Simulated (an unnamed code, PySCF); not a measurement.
# The cost of calculations on C2H8F3NSi2

C2H8F3NSi2 (SMILES FC(F)(F)CN([SiH3])[SiH3]) has 16 atoms, and is taken here as neutral and with spin multiplicity 1. An NMR calculation at the PBE0/pcseg-1 level (160 basis functions) finished in 20 s in PySCF, on 1 thread of an Arm Neoverse V1.

Neighbour distances include: Si–N 1.75 Å, C–F 1.34 Å, C–N 1.43 Å, C–C 1.52 Å. NMR calculations, computed with PySCF 2.14.0 (with in-house routines). Settings: density fitting. Each one ran with 1 thread of an Arm Neoverse V1.

| Method | Basis | Mean C shielding (ppm) | Mean H shielding (ppm) | HOMO–LUMO gap (eV) | Wall time | Notes |
| --- | --- | --- | --- | --- | --- | --- |
| PW91 | 6-311G** (208 functions) | 84.9 | 27.29 | 5.14 | 46 s |  |
| B97-2 | IGLO-II (250 functions) | 92.3 | 27.59 | 7.32 | 42 s | also field gradients |
| PBE0 | pcseg-1 (160 functions) | 97.1 | 27.34 | 7.42 | 20 s |  |

No ratio to PW91/6-311G** is drawn for B97-2/IGLO-II or PBE0/pcseg-1, since the runs differ in settings.

Neighbour distances include: Si–N 1.75 Å, C–F 1.34 Å, C–N 1.43 Å, C–C 1.52 Å. Single point, computed with the unnamed code. Settings: def2-SVP (160 functions); no search from other starts. r²SCAN-D4 result: energy −1013.56049 hartree.

The r²SCAN-D4/def2-SVP run was launched with `dft run input.yaml --threads 4 --pin off --max-ram 7830MiB --events-out events.jsonl --progress --plain --runs-dir runs`.

Each time is the wall time of a single run on a shared host, where other jobs can slow it. The results hold for the settings shown, and need not be converged.
